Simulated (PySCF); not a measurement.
How long does PBE0 take for C5H8O2P?

C5H8O2P (SMILES C#CP(=O)([O-])C(C)C) has 16 atoms, and is taken here with a charge of −1 and with spin multiplicity 1. An NMR calculation at the PBE0/pcSseg-1 level (183 basis functions) needed 25 s in PySCF, on 1 thread of an Arm Neoverse V2. Every run below took under a minute.

Neighbour distances: P–O 1.49 Å, C–P 1.82 to 1.87 Å, C–C 1.20 to 1.52 Å, C–H 1.05 to 1.10 Å. NMR calculations, computed with PySCF 2.14.0 (with in-house routines). Settings: density fitting. Hardware for each run: 1 thread of an Arm Neoverse V2.

Method  Basis                     Mean C shielding (ppm)  Mean H shielding (ppm)  HOMO–LUMO gap (eV)  Wall time  Notes
revPBE  def2-SVP (156 functions)  145.8                   30.78                   4.70                16 s       continuum solvent, cyclohexane
PBE0    pcSseg-1 (183 functions)  136.6                   30.69                   6.97                25 s       also field gradients

No ratio is drawn from the two times, since the runs differ in settings.

Times are wall-clock times, each measured once on a shared host, where other jobs can slow it. Results belong to these settings; their convergence is not shown here.
